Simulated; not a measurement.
# Timings for C5H12Ge: r²SCAN, CCSD(T) and more

C5H12Ge (SMILES C=CCC[CH2][GeH3]) has 18 atoms, and is taken here as neutral and with spin multiplicity 1. A run at the CCSD(T)/def2-SVP level (162 basis functions) finished in 86 s, on 2 threads of an Arm Neoverse V2.

Neighbour distances: Ge–C 1.98 Å, C–C 1.34 to 1.54 Å, Ge–H 1.54 to 1.55 Å, C–H 1.09 to 1.11 Å. Single points, computed with an electronic-structure code. Each one ran with 2 threads of an Arm Neoverse V2.
- MP2 (def2-TZVPP, 371 functions; 14 frozen orbitals): 18 s; energy −2272.85276 hartree, correlation energy −1.11871 hartree
- CCSD(T) (def2-SVP, 162 functions; 14 frozen orbitals): 86 s; energy −2272.30152 hartree, correlation energy −1.04348 hartree

No ratio is drawn from the two times, since the runs differ in settings.

Another geometry was used too. Neighbour distances: Ge–C 1.98 Å, C–C 1.32 to 1.53 Å, Ge–H 1.50 Å, C–H 1.08 to 1.09 Å. Single point, run with an electronic-structure code. Settings: def2-SVP (162 functions); no search from other starts. r²SCAN-D4 took 3.9 s on 2 threads of an Arm Neoverse V2. Result: energy −2274.18310 hartree, HOMO–LUMO gap 6.20 eV.

The CCSD(T)/def2-SVP run was launched with `dft run input.yaml --threads 2 --pin off --max-ram 5220MiB --events-out events.jsonl --progress --plain --runs-dir runs`.

Each time is the wall time of a single run on a shared host, where other jobs can slow it. The times of the program are those of a development build of December 2026. Unless noted, its times include a search for a lower state from other starts. The results hold for the settings shown, and need not be converged.
